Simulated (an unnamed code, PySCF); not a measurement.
# How long does CCSD(T) take for CH9B4N3?

CH9B4N3 (SMILES CBN1BNBNB1) has 17 atoms, and is taken here as neutral and with spin multiplicity 1. A run at the CCSD(T)/def2-SVP level (157 basis functions) took 48 s in the unnamed code, on 4 threads of an Arm Neoverse V1.

Neighbour distances include: B–N 1.43 to 1.46 Å, B–C 1.57 Å, N–H 1.01 Å, C–H 1.10 to 1.11 Å. Single points, computed with the unnamed code. Each run used 4 threads of an Arm Neoverse V1.

| Method | Basis | Energy (hartree) | Correlation energy (hartree) | Wall time | Notes |
| --- | --- | --- | --- | --- | --- |
| MP2 | def2-TZVPP (374 functions) | −306.77478 | −1.17294 | 11 s | 8 frozen orbitals |
| CCSD(T) | def2-SVP (157 functions) | −306.32834 | −1.06121 | 48 s | 8 frozen orbitals |

No cost ratio is given, since the runs differ in settings.

Another geometry was used too. Neighbour distances include: B–N 1.41 to 1.44 Å, B–C 1.58 Å, N–H 1.01 Å, C–H 1.09 Å. NMR calculation with field gradients, run with PySCF 2.14.0 (with in-house routines). Settings: pcSseg-1 (181 functions); density fitting; PBE0. Result: mean C shielding 180.0 ppm, mean H shielding 27.66 ppm, HOMO–LUMO gap 7.68 eV.

Another geometry was used too. Neighbour distances include: B–N 1.41 to 1.44 Å, B–C 1.58 Å, N–H 1.01 Å, C–H 1.08 to 1.09 Å. Single point, computed with the unnamed code. Settings: def2-SVP (157 functions); no search from other starts. r²SCAN-D4 took 2.2 s on 4 threads of an Arm Neoverse V1. Result: energy −307.04005 hartree.

The CCSD(T)/def2-SVP run was launched with `dft run input.yaml --threads 4 --pin off --max-ram 7830MiB --events-out events.jsonl --progress --plain --runs-dir runs`.

Times are wall-clock times, each measured once on a host shared with other jobs, which makes it rough. The times of the unnamed code are those of a development build of December 2026. Unless noted, its times include a search for a lower state from other starts. Results belong to these settings; their convergence is not shown here.
